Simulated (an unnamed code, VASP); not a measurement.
# What r²SCAN cost for IrAsS

The system is a crystal of composition IrAsS. A relaxation of cell and atoms at the r²SCAN+rVV10 level (6 atoms, 12×12×2 k mesh) needed 74 min in VASP, with 1 MPI rank on an AMD EPYC (Zen 5).

Starting cell: 6 atoms, space group P6_3mc, edges of 3.417, 3.417 and 10.139 Å, angles of 90°, 90° and 120°, 17.08 Å³ per atom. Relaxation of cell and atoms, computed with VASP 6.6.1. Settings: plane waves to 550 eV with PAW (As, Ir, S); a 12×12×2 k mesh; no spin polarisation. r²SCAN+rVV10 took 74 min with 1 MPI rank on an AMD EPYC (Zen 5). Result: relaxed volume 17.85 Å³/atom, no gap.

The time of r²SCAN+rVV10 includes a first relaxation with PBE, which took 13 min.

Starting cell: 6 atoms, space group P1, edges of 3.391, 3.410 and 9.894 Å, angles of 91.5°, 89.5° and 119.5°, 16.59 Å³ per atom. Relaxation of cell and atoms, run with the unnamed code. Further output: fields on a grid. Settings: plane waves to 420 eV with PAW; a 6×6×2 k mesh; no spin polarisation; PBEsol. Result: relaxed volume 16.68 Å³/atom, no gap.

Each step of the r²SCAN+rVV10 run was launched with `mpirun -np 1 vasp_std > vasp.out`.

Times are wall-clock times, each measured once on a host shared with other jobs, which makes it rough. The unnamed code was a development build of December 2026. Results belong to these settings; their convergence is not shown here.
